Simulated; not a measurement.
# CH6FInSn: results and run times by method

CH6FInSn has 10 atoms, and is taken here as neutral and with spin multiplicity 1. A run at the r²SCAN-D4/def2-SVP level (110 basis functions) finished in 1.6 s, on 2 threads of an Intel Xeon 6975P-C (Granite Rapids). Every run below took under ten seconds.

Neighbour distances include: In–Sn 3.22 Å, Sn–F 2.31 Å, In–F 2.28 Å, Sn–C 2.27 Å. Single points, run with an electronic-structure code. Each run used 2 threads of an Intel Xeon 6975P-C (Granite Rapids).

| Method | Basis | Energy (hartree) | HOMO–LUMO gap (eV) | Wall time | Notes |
| --- | --- | --- | --- | --- | --- |
| r²SCAN-D4 | def2-SVP (110 functions) | −545.93415 | 2.30 | 1.6 s | no search from other starts; core potential |
| HF | STO-3G (70 functions) | −11785.03716 | – | 0.95 s |  |

No cost ratio is given, since the runs differ in settings.

The r²SCAN-D4/def2-SVP run was launched with `dft run input.yaml --threads 2 --pin off --max-ram 4350MiB --events-out events.jsonl --progress --plain --runs-dir runs`.

Times are wall-clock times, each measured once on a shared host, where other jobs can slow it. The program was a development build of December 2026, and later builds may differ in speed. Unless noted, its times include a search for a lower state from other starts. The results hold for the settings shown, and need not be converged.
